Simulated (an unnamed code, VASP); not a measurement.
# ZrCuSi2: results and run times by method

The system is a crystal of composition ZrCuSi2. A run at the r²SCAN level (8 atoms, 6×6×2 k mesh) needed 6.1 min in VASP, with 1 MPI rank on an Intel Xeon.

Cell: 8 atoms, space group P4/nmm, edges of 3.702, 3.702 and 9.145 Å, angles of 90°, 15.66 Å³ per atom. Single points with forces and stress, computed with VASP 6.6.1. Settings: no spin polarisation.

| Method | Basis | k mesh | Gap (eV) | Pressure (GPa) | Largest force (eV/Å) | Wall time | Hardware |
| --- | --- | --- | --- | --- | --- | --- | --- |
| PBE | PAW (Cu, Si, Zr_sv), 520 eV | 7×7×3 | none | −0.2 | 0.039 | 2.2 min | 1 MPI rank, Intel Xeon Platinum 8488C (Sapphire Rapids) |
| r²SCAN | PAW (Cu, Si, Zr_sv), 660 eV | 6×6×2 | none | −2.0 | 0.248 | 6.1 min | 1 MPI rank, Intel Xeon |

No cost ratio is given, since the runs differ in hardware and settings. The time of r²SCAN includes a first step with PBE, which took 2.0 min.

The starting cell is the same as above. Relaxation of cell and atoms, computed with the unnamed code. Settings: plane waves to 500 eV with PAW; a 10×10×4 k mesh; no spin polarisation; r²SCAN. Result: relaxed volume 15.47 Å³/atom, no gap.

Each step of the r²SCAN (VASP) run was launched with `mpirun -np 1 vasp_std > vasp.out`.

Times are wall-clock times, each measured once on a host shared with other jobs, which makes it rough. The unnamed code was a development build of December 2026. Results belong to these settings; their convergence is not shown here.
